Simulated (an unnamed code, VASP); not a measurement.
# GeICl: results and run times by method

The system is a slab of composition GeICl. A run at the HSE06 level (3 atoms, 6×6×1 k mesh) finished in 7.0 min in the unnamed code, on 4 threads of an Arm Neoverse N1.

Cell: 3 atoms, edges of 3.972, 3.972 and 29.967 Å, angles of 90°, 90° and 120°. Single points with forces, stress and bands on a path, run with the unnamed code. Settings: no spin polarisation. Each run used 4 threads of an Arm Neoverse N1.

| Method | Basis | k mesh | Gap (eV) | Largest force (eV/Å) | Wall time | Notes |
| --- | --- | --- | --- | --- | --- | --- |
| PBE | PAW, 420 eV | 12×12×1 | 2.45 | 0.087 | 15 s |  |
| r²SCAN | PAW, 500 eV | 12×12×1 | 2.72 | 0.002 | 28 s |  |
| HSE06 | PAW, 420 eV | 6×6×1 | 3.21 | 0.093 | 7.0 min | also fields on a grid |
| PBE0 | PAW, 420 eV | 6×6×1 | 3.90 | 0.095 | 7.1 min |  |

No ratio to PBE is drawn for r²SCAN, HSE06 or PBE0, since the runs differ in settings.

The cell is the same as above. Single points with forces and stress, computed with VASP 6.6.1. Settings: no spin polarisation.

| Method | Basis | k mesh | Gap (eV) | Largest force (eV/Å) | Notes |
| --- | --- | --- | --- | --- | --- |
| PBE | PAW (Cl, Ge_d, I), 410 eV | 12×12×1 | 2.45 | 0.091 | also fields on a grid |
| r²SCAN | PAW (Cl, Ge_d, I), 450 eV | 6×6×1 | 2.72 | 0.008 |  |
| HSE06 | PAW (Cl, Ge_d, I), 410 eV | 6×6×1 | 3.22 | 0.095 | also fields on a grid |

Another structure of this composition, at the start: 3 atoms, edges of 4.132, 4.132 and 29.539 Å, angles of 90°, 90° and 120°. Relaxations of the atoms and part of the cell, run with the unnamed code. Further output: fields on a grid. Settings: a 6×6×1 k mesh; no spin polarisation. Each one ran with 4 threads of an Arm Neoverse V2.

| Method | Basis | Gap (eV) | Wall time |
| --- | --- | --- | --- |
| LDA | PAW, 420 eV | 2.48 | 8.5 s |
| r²SCAN | PAW, 500 eV | 2.88 | 24 s |

No ratio is drawn from the two times, since the runs differ in settings.

Another structure of this composition, at the start: 3 atoms, edges of 4.106, 4.106 and 29.539 Å, angles of 90°, 90° and 120°. Relaxation of the atoms and part of the cell, computed with the unnamed code. Settings: plane waves to 420 eV with PAW; a 6×6×1 k mesh; no spin polarisation. HSE06 took 6.5 min on 4 threads of an Arm Neoverse V2. Result: gap 3.33 eV.

The HSE06 (unnamed code, single point) run was launched with `dft run input.yaml --threads 4 --pin off --max-ram 5529MiB --backend cpu --events-out ev --progress --plain --runs-dir out`.

Each time is the wall time of a single run on a host shared with other jobs, which makes it rough. The times of the unnamed code are those of a development build of December 2026. Gaps lie between the cell's highest filled and lowest empty level on the k mesh. Results belong to these settings; their convergence is not shown here.
